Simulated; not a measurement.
# Timings for C3H5BF2O: r²SCAN, CCSD(T) and more

C3H5BF2O (SMILES C=CCOB(F)F) has 12 atoms, and is taken here as neutral and with spin multiplicity 1. A run at the CCSD(T)/def2-SVP level (123 basis functions) finished in 31 s, on 2 threads of an Intel Xeon at 2.7 GHz.

Neighbour distances include: C–O 1.43 Å, B–F 1.32 to 1.33 Å, B–O 1.34 Å, C–C 1.34 to 1.50 Å. Single points, computed with an electronic-structure code. Hardware for each run: 2 threads of an Intel Xeon at 2.7 GHz.

| Method | Basis | Energy (hartree) | Correlation energy (hartree) | HOMO–LUMO gap (eV) | Dipole (D) | Wall time | Notes |
| --- | --- | --- | --- | --- | --- | --- | --- |
| PBE0 | def2-SVPD (189 functions) | −416.49660 | – | 7.74 | 2.52 | 6.9 s | also forces |
| MP2 | def2-TZVPP (287 functions) | −416.58283 | −1.30744 | – | – | 13 s | 7 frozen orbitals |
| CCSD(T) | def2-SVP (123 functions) | −415.87590 | −1.09979 | – | – | 31 s | 7 frozen orbitals |

No ratio to PBE0/def2-SVPD is drawn for MP2/def2-TZVPP or CCSD(T)/def2-SVP, since the runs differ in settings.

Another geometry was used too. Neighbour distances include: C–O 1.43 Å, B–F 1.32 to 1.33 Å, B–O 1.32 Å, C–C 1.32 to 1.50 Å. Single point, run with an electronic-structure code. Settings: def2-SVP (123 functions); no search from other starts. r²SCAN-D4 took 2.3 s on 2 threads of an Intel Xeon at 2.7 GHz. Result: energy −416.70433 hartree.

The CCSD(T)/def2-SVP run was launched with `dft run input.yaml --threads 2 --pin off --max-ram 4350MiB --events-out events.jsonl --progress --plain --runs-dir runs`.

Each time is the wall time of a single run on a host shared with other jobs, which makes it rough. The times of the program are those of a development build of December 2026. Unless noted, its times include a search for a lower state from other starts. Results belong to these settings; their convergence is not shown here.
